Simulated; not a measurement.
# Timings for C4H11FSi: HF and r²SCAN

C4H11FSi (SMILES CC(C)C[SiH2]F) has 17 atoms, and is taken here as neutral and with spin multiplicity 1. A run at the r²SCAN-D4/def2-SVP level (143 basis functions) needed 3.6 s, on 2 threads of an Arm Neoverse V1.

Neighbour distances include: Si–F 1.61 Å, Si–C 1.90 Å, C–C 1.53 Å, Si–H 1.46 Å. Single points, run with an electronic-structure code. Each run used 2 threads of an Arm Neoverse V1.

| Method | Basis | Energy (hartree) | Wall time | Notes |
| --- | --- | --- | --- | --- |
| r²SCAN-D4 | def2-SVP (143 functions) | −547.98804 | 3.6 s | no search from other starts |
| HF | STO-3G (45 functions) | −539.71917 | 0.28 s |  |

No ratio is drawn from the two times, since the runs differ in settings.

The r²SCAN-D4/def2-SVP run was launched with `dft run input.yaml --threads 2 --pin off --max-ram 4350MiB --events-out events.jsonl --progress --plain --runs-dir runs`.

Each time is the wall time of a single run on a shared host, where other jobs can slow it. The times of the program are those of a development build of December 2026. Unless noted, its times include a search for a lower state from other starts. Results belong to these settings; their convergence is not shown here.
